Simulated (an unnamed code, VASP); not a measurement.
The cost of calculations on RbLiSe

The system is a crystal of composition RbLiSe. A run at the HSE06 level (6 atoms, 2×2×1 k mesh) needed 2.7 min in VASP, with 1 MPI rank on an Intel Xeon Platinum 8375C (Ice Lake).

Cell: 6 atoms, space group P4/nmm, edges of 4.584, 4.584 and 7.517 Å, angles of 90°, 26.32 Å³ per atom. Single point with forces and stress, run with VASP 6.6.1. Settings: plane waves to 650 eV with PAW (Li_sv, Rb_sv, Se); a 2×2×1 k mesh; no spin polarisation. HSE06 took 2.7 min with 1 MPI rank on an Intel Xeon Platinum 8375C (Ice Lake). Result: gap 3.39 eV, pressure 0.8 GPa, largest force 0.091 eV/Å.

The time of HSE06 includes a first step with PBE, which took 25 s.

The starting cell is the same as above. Relaxation of the atoms, computed with the unnamed code. Further output: DOS, Bader charges, populations and fields on a grid. Settings: plane waves to 420 eV with PAW; a 6×6×4 k mesh; no spin polarisation; started from an earlier run. PBE result: gap 2.41 eV.

Each step of the HSE06 run was launched with:
    mpirun -np 1 vasp_std > vasp.out

Each time is the wall time of a single run on a host shared with other jobs, which makes it rough. The unnamed code was a development build of December 2026. Gaps are read on the k mesh, which can miss the band edges. The 2×2×1 mesh is coarse, and a denser one would cost more. The results hold for the settings shown, and need not be converged.
